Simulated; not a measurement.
# C2H2OS at 6 levels of theory: results, times and hardware

C2H2OS has 6 atoms, and is taken here as neutral and with spin multiplicity 1. A run at the CCSD(T)/def2-TZVPP level (163 basis functions) finished in 34 s, on 2 threads of an Arm Neoverse V1.

Neighbour distances include: S–O 1.69 Å, C–S 1.74 to 2.20 Å, C–O 1.38 Å, C–C 1.34 Å. Single points, run with an electronic-structure code. Settings: def2-TZVPP (163 functions). Hardware for each run: 2 threads of an Arm Neoverse V1.
- PBE-D4: 1.7 s; energy −550.48407 hartree
- r²SCAN-D4: 4.1 s; energy −550.71008 hartree
- B3LYP-D4: 2.5 s; energy −550.84194 hartree
- PBE0-D4: 2.6 s; energy −550.51174 hartree, HOMO–LUMO gap 5.11 eV
- ωB97M-V: 8.0 s; energy −550.74965 hartree
- CCSD(T) (8 frozen orbitals): 34 s; energy −550.04607 hartree, correlation energy −0.77732 hartree

On like hardware and at like settings, r²SCAN-D4 took about 2.4 times as long as PBE-D4, ωB97M-V about 4.7 times and CCSD(T) about 20 times.

The CCSD(T) run was launched with `dft run in.yaml --threads 2 --pin off --events-out ev --progress --plain --max-ram 4352MiB`.

Times are wall-clock times, each measured once on a host shared with other jobs, which makes it rough. The times of the program are those of a development build of December 2026. Unless noted, its times include a search for a lower state from other starts. The results hold for the settings shown, and need not be converged.
